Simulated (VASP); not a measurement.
# How long does r²SCAN take for MgZr2O3?

The system is a crystal of composition MgZr2O3. A run at the r²SCAN level (12 atoms, 8×8×6 k mesh) took 7.0 min in VASP, with 8 MPI ranks on an AMD EPYC 9R45 (Zen 5).

Cell: 12 atoms, space group C2/m, edges of 5.366, 5.366 and 5.759 Å, angles of 98.8°, 98.8° and 120°, 11.39 Å³ per atom. Single points with forces and stress, computed with VASP 6.6.1. Settings: plane waves to 520 eV with PAW (Mg, O, Zr_sv); no spin polarisation.

| Method | k mesh | Gap (eV) | Pressure (GPa) | Largest force (eV/Å) | Wall time | Hardware |
| --- | --- | --- | --- | --- | --- | --- |
| PBE | 5×5×4 | none | 0.0 | 0.041 | 4.8 min | 1 MPI rank, AMD EPYC 7R13 (Zen 3) |
| r²SCAN | 8×8×6 | none | −3.7 | 0.281 | 7.0 min | 8 MPI ranks, AMD EPYC 9R45 (Zen 5) |

No cost ratio is given, since the runs differ in hardware and settings.

The r²SCAN run was launched with `mpirun -np 8 vasp_std > vasp.out`.

Times are wall-clock times, each measured once on a shared host, where other jobs can slow it. Results belong to these settings; their convergence is not shown here.
